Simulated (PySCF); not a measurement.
# What HF and CCSD(T) cost for CH4Si

CH4Si has 6 atoms, and is taken here with a charge of −1 and with spin multiplicity 4, which need not be its ground state. A run at the CCSD(T)/ma-def2-TZVP level (100 basis functions) took 84 s in PySCF, on 1 thread of an Intel Xeon Platinum 8259CL (Cascade Lake).

Neighbour distances: Si–C 1.89 Å, Si–H 1.50 Å, C–H 1.10 Å. Single points, computed with PySCF 2.14.0 (with in-house routines). Settings: ma-def2-TZVP (100 functions); unrestricted. Each one ran with 1 thread of an Intel Xeon Platinum 8259CL (Cascade Lake).
- HF (density fitting): 0.89 s; energy −329.03493 hartree
- M06-2X (density fitting): 9.6 s; energy −329.84844 hartree
- MP2 (6 frozen orbitals): 3.4 s; energy −329.29709 hartree, correlation energy −0.26218 hartree
- CCSD(T) (6 frozen orbitals): 84 s; energy −329.34293 hartree, correlation energy −0.30801 hartree

At the same numerical settings on the same kind of machine, CCSD(T) took about 25 times as long as MP2. The highest filled level lies above zero in at least one run, where the extra charge is then held only by the finite basis. MP2 gives 85 % of the correlation energy of CCSD(T). The T1 diagnostic reaches 0.047, so coupled cluster is less dependable here than usual.

Each time is the wall time of a single run on a host shared with other jobs, which makes it rough. Results belong to these settings; their convergence is not shown here.
